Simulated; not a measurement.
# How long does HSE06 take for Mo31CuS63?

The system is a supercell of composition Mo31CuS63 with a charge of −1 per cell. A run at the HSE06 level (95 atoms, 1×1×1 shifted k mesh) took 7.8 min, on one NVIDIA H100 GPU and 4 threads of an AMD EPYC 7R13 (Zen 3), building on an earlier run. Every run below took under ten minutes.

Cell: 95 atoms, edges of 12.489, 12.489 and 12.083 Å, angles of 90°, 90° and 120°, 17.18 Å³ per atom. Single points with forces, computed with an electronic-structure code. Settings: spin-polarised; total moment held. Each run used one NVIDIA H100 GPU and 4 threads of an AMD EPYC 7R13 (Zen 3).

| Method | Basis | k mesh | Gap (eV) | Largest force (eV/Å) | Net moment (μB) | Wall time | Notes |
| --- | --- | --- | --- | --- | --- | --- | --- |
| PBE | PAW (an earlier set), 420 eV | 2×2×2 shifted | 0.23 | 0.062 | 2.00 | 48 s | started from an earlier run; also populations, field gradients and analysis of states |
| r²SCAN | PAW (an earlier set), 500 eV | 1×1×1 shifted | 0.43 | 0.253 | 2.00 | 12 s |  |
| HSE06 | PAW (an earlier set), 420 eV | 1×1×1 shifted | – | 0.581 | – | 7.8 min | started from an earlier run; also populations, field gradients and analysis of states |

No ratio to PBE is drawn for r²SCAN or HSE06, since the runs differ in settings. At one k point in this cell, the results of HSE06 may be off.

Each time is the wall time of a single run on a host shared with other jobs, which makes it rough. Other jobs may have used the GPU too. The times of the program are those of a development build of December 2026. With spin, its times can include a search for a lower state. Gaps lie between the cell's highest filled and lowest empty level on the k mesh. The results hold for the settings shown, and need not be converged.
